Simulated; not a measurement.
# Timings for C2H7ClOSi: r²SCAN, CCSD(T) and more

C2H7ClOSi (SMILES C[SiH](Cl)CO) has 12 atoms, and is taken here as neutral and with spin multiplicity 1. A run at the CCSD(T)/def2-SVP level (113 basis functions) took 24 s, on 2 threads of an AMD EPYC (Zen 3). Every run below took under a minute.

Neighbour distances include: Si–Cl 2.11 Å, Si–C 1.87 to 1.90 Å, C–O 1.42 Å, Si–H 1.49 Å. Single points, run with an electronic-structure code. Hardware for each run: 2 threads of an AMD EPYC (Zen 3).
- MP2 (def2-TZVPP, 275 functions; 13 frozen orbitals): 17 s; energy −904.15707 hartree, correlation energy −0.90538 hartree
- CCSD(T) (def2-SVP, 113 functions; 13 frozen orbitals): 24 s; energy −903.58796 hartree, correlation energy −0.78132 hartree

No ratio is drawn from the two times, since the runs differ in settings.

Another geometry was used too. Neighbour distances include: Si–Cl 2.03 Å, Si–C 1.90 to 1.91 Å, C–O 1.42 Å, Si–H 1.46 Å. Single point, run with an electronic-structure code. Settings: def2-SVP (113 functions); no search from other starts. r²SCAN-D4 took 4.5 s on 2 threads of an AMD EPYC (Zen 3). Result: energy −904.89559 hartree, HOMO–LUMO gap 6.92 eV.

The CCSD(T)/def2-SVP run was launched with `dft run input.yaml --threads 2 --pin off --max-ram 5220MiB --events-out events.jsonl --progress --plain --runs-dir runs`.

Each time is the wall time of a single run on a shared host, where other jobs can slow it. The program was a development build of December 2026, and later builds may differ in speed. Unless noted, its times include a search for a lower state from other starts. Results belong to these settings; their convergence is not shown here.
